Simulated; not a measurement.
# The cost of calculations on C3N3Si

C3N3Si (SMILES N#C[Si](C#N)C#N) has 7 atoms, and is taken here as neutral and with spin multiplicity 4, which need not be its ground state. A run at the B2PLYP/cc-pVTZ level (214 basis functions) needed 1.7 min, on 4 threads of an Arm Neoverse V1. Every run below took under five minutes.

Neighbour distances: Si–C 1.81 Å, C–N 1.15 Å. Single point, computed with an electronic-structure code. Settings: pcseg-2 (214 functions); unrestricted. r²SCAN50-D3(BJ)-ATM took 27 s on 4 threads of an Arm Neoverse V1. Result: energy −567.60735 hartree.

Another geometry was used too. Neighbour distances: Si–C 1.51 to 1.91 Å, C–N 1.13 to 1.56 Å. The geometry need not be a minimum. Single point with forces, run with an electronic-structure code. Settings: cc-pVTZ (214 functions); unrestricted. B2PLYP (11 frozen orbitals) took 1.7 min on 4 threads of an Arm Neoverse V1. Result: energy −567.34281 hartree.

⟨S²⟩ of the unrestricted determinant reaches 4.92, against 3.75 for a pure spin state.

The B2PLYP/cc-pVTZ run was launched with `dft run in.yaml --threads 4 --pin off --events-out ev --progress --plain --max-ram 10444MiB`.

Times are wall-clock times, each measured once on a host shared with other jobs, which makes it rough. The times of the program are those of a development build of December 2026. Unless noted, its times include a search for a lower state from other starts. The results hold for the settings shown, and need not be converged.
